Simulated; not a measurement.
# C2H12N2Si2W: results and run times by method

C2H12N2Si2W has 19 atoms, and is taken here with a charge of +1 and with spin multiplicity 2. A run at the PBE0-D4/def2-TZVP level (310 basis functions) finished in 33 s, on 4 threads of an Arm Neoverse V1, building on an earlier run. Every run below took under a minute.

Neighbour distances include: W–Si 3.30 Å, W–N 1.77 Å, W–C 2.09 Å, Si–C 1.91 Å. Single points, run with an electronic-structure code. Settings: def2-TZVP (310 functions); unrestricted; no search from other starts; core potential; started from an earlier run. Hardware for each run: 4 threads of an Arm Neoverse V1.
- PBE-D4: 12 s; energy −838.37530 hartree
- PBE0-D4: 33 s; energy −838.36986 hartree

No cost ratio is given, because of a start from an earlier run.

The PBE0-D4 run was launched with `dft run in.yaml --threads 4 --pin off --events-out ev --progress --plain --max-ram 4787MiB`.

Each time is the wall time of a single run on a shared host, where other jobs can slow it. The times of the program are those of a development build of December 2026. The results hold for the settings shown, and need not be converged.
